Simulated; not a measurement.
# CH2LiSi at 3 levels of theory: results, times and hardware

CH2LiSi has 5 atoms, and is taken here with a charge of −1 and with spin multiplicity 3, which need not be its ground state. A run at the PBE0/def2-TZVPD level (115 basis functions) needed 19 s, on 1 thread of an AMD EPYC (Zen 3).

Neighbour distances include: Si–C 1.81 Å, Li–Si 2.48 Å, Li–C 2.29 Å, C–H 1.13 Å. Single points, computed with an electronic-structure code. Settings: unrestricted. Each one ran with 1 thread of an AMD EPYC (Zen 3).
- r²SCAN-D4 (def2-SVPD, 72 functions; no search from other starts): 8.4 s; energy −335.99362 hartree
- HF (STO-3G, 21 functions): 1.1 s; energy −331.23102 hartree

No ratio is drawn from the two times, since the runs differ in settings.

Another geometry was used too. Neighbour distances include: Si–C 1.66 Å, Li–Si 2.83 Å, Li–C 2.19 Å, C–H 1.09 Å. Single point, computed with an electronic-structure code. Settings: def2-TZVPD (115 functions); unrestricted. PBE0 took 19 s on 1 thread of an AMD EPYC (Zen 3). Result: energy −335.99993 hartree.

The PBE0/def2-TZVPD run was launched with `dft run input.yaml --threads 1 --pin off --max-ram 2610MiB --events-out events.jsonl --progress --plain --runs-dir runs`.

Times are wall-clock times, each measured once on a host shared with other jobs, which makes it rough. The program was a development build of December 2026, and later builds may differ in speed. Unless noted, its times include a search for a lower state from other starts. The results hold for the settings shown, and need not be converged.
